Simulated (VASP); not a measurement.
# The cost of calculations on PuZn2

The system is a crystal of composition PuZn2. A run at the r²SCAN+U level (6 atoms, 6×6×6 k mesh) finished in 34 min in VASP, with 1 MPI rank on an AMD EPYC 7R13 (Zen 3).

Cell: 6 atoms, space group Fd-3m, edges of 5.487 Å, angles of 60°, 19.47 Å³ per atom. Single points with populations, run with VASP 6.6.1. Settings: spin-polarised.

| Method | Basis | k mesh | Gap (eV) | Pressure (GPa) | Net moment (μB) | Wall time | Hardware | Notes |
| --- | --- | --- | --- | --- | --- | --- | --- | --- |
| PBE | PAW (Pu, Zn), 500 eV | 8×8×8 | none | −1.3 | 11.12 | 6.0 min | 1 MPI rank, Intel Xeon Platinum 8559C (Emerald Rapids) |  |
| r²SCAN+U | PAW (Pu, Zn), 800 eV | 6×6×6 | none | −0.9 | 0.00 | 34 min | 1 MPI rank, AMD EPYC 7R13 (Zen 3) | U = 2 eV on Pu; also fields on a grid |

No cost ratio is given, since the runs differ in hardware and settings. The time of r²SCAN+U includes a first step with PBE, which took 8.9 min.

Each step of the r²SCAN+U run was launched with `mpirun -np 1 vasp_std > vasp.out`.

Each time is the wall time of a single run on a host shared with other jobs, which makes it rough. Some runs may not have reached the lowest state. Results belong to these settings; their convergence is not shown here.
